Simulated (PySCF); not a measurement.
# The cost of calculations on C6H9F

C6H9F (SMILES CC1CC=CC1F) has 16 atoms, and is taken here as neutral and with spin multiplicity 1. An NMR calculation at the PBE0/pcSseg-1 level (164 basis functions) finished in 16 s in PySCF, on 1 thread of an Arm Neoverse V2. Every run below took under a minute.

Neighbour distances: C–F 1.38 Å, C–C 1.34 to 1.54 Å, C–H 1.09 to 1.11 Å. NMR calculations, run with PySCF 2.14.0 (with in-house routines). Settings: pcSseg-1 (164 functions); density fitting. Each run used 1 thread of an Arm Neoverse V2.
- B97-2: 16 s; mean C shielding 105.2 ppm, mean H shielding 28.36 ppm, HOMO–LUMO gap 7.18 eV
- PBE0 (continuum solvent, methanol): 16 s; mean C shielding 104.6 ppm, mean H shielding 28.13 ppm, HOMO–LUMO gap 7.47 eV

No cost ratio is given, since the runs differ in settings.

Times are wall-clock times, each measured once on a shared host, where other jobs can slow it. Results belong to these settings; their convergence is not shown here.
